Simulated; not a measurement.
# What HF and r²SCAN cost for C4H7FSe

C4H7FSe (SMILES CC(=[Se])C(C)F) has 13 atoms, and is taken here as neutral and with spin multiplicity 1. A run at the r²SCAN-D4/def2-SVP level (137 basis functions) finished in 2.0 s, on 4 threads of an Arm Neoverse V1. Every run below took under ten seconds.

Neighbour distances: C–Se 1.76 Å, C–F 1.38 Å, C–C 1.49 to 1.53 Å, C–H 1.09 to 1.10 Å. Single points, run with an electronic-structure code. Hardware for each run: 4 threads of an Arm Neoverse V1.

| Method | Basis | Energy (hartree) | Wall time | Notes |
| --- | --- | --- | --- | --- |
| r²SCAN-D4 | def2-SVP (137 functions) | −2657.37976 | 2.0 s | no search from other starts |
| HF | STO-3G (50 functions) | −2625.25188 | 0.22 s |  |

No cost ratio is given, since the runs differ in settings.

The r²SCAN-D4/def2-SVP run was launched with `dft run input.yaml --threads 4 --pin off --max-ram 7830MiB --events-out events.jsonl --progress --plain --runs-dir runs`.

Times are wall-clock times, each measured once on a shared host, where other jobs can slow it. The times of the program are those of a development build of December 2026. Unless noted, its times include a search for a lower state from other starts. The results hold for the settings shown, and need not be converged.
